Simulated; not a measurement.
# Timings for TiTaC2: PBE and r²SCAN

The system is a periodic cell of composition TiTaC2. A relaxation of cell and atoms at the r²SCAN level (24 atoms, 4×4×3 k mesh) finished in 5.3 min, on 4 threads of an Intel Xeon at 2.5 GHz (Skylake/Cascade Lake). Every run below took under ten minutes.

Starting cell: 24 atoms, space group Pm, edges of 6.228, 6.233 and 7.607 Å, angles of 90°, 90° and 120°, 10.65 Å³ per atom. Relaxation of cell and atoms, computed with an electronic-structure code. Settings: plane waves to 500 eV with PAW; a 4×4×3 k mesh; no spin polarisation; symmetry off. r²SCAN took 5.3 min on 4 threads of an Intel Xeon at 2.5 GHz (Skylake/Cascade Lake). Result: relaxed volume 10.65 Å³/atom, no gap.

Starting cell: 24 atoms, edges of 6.481, 6.481 and 7.937 Å, angles of 90°, 90° and 120°, 12.03 Å³ per atom. Relaxation of cell and atoms, computed with an electronic-structure code. Settings: plane waves to 420 eV with PAW; a 3×3×2 shifted k mesh; no spin polarisation; symmetry off. PBE took 31 s on 4 threads of an Intel Xeon 6975P-C (Granite Rapids). Result: relaxed volume 10.73 Å³/atom, no gap.

The r²SCAN run was launched with `dft run input.yaml --threads 4 --pin off --max-ram 9216MiB --backend cpu --events-out ev --progress --plain --runs-dir out`.

Times are wall-clock times, each measured once on a shared host, where other jobs can slow it. The program was a development build of December 2026, and later builds may differ in speed. Results belong to these settings; their convergence is not shown here.
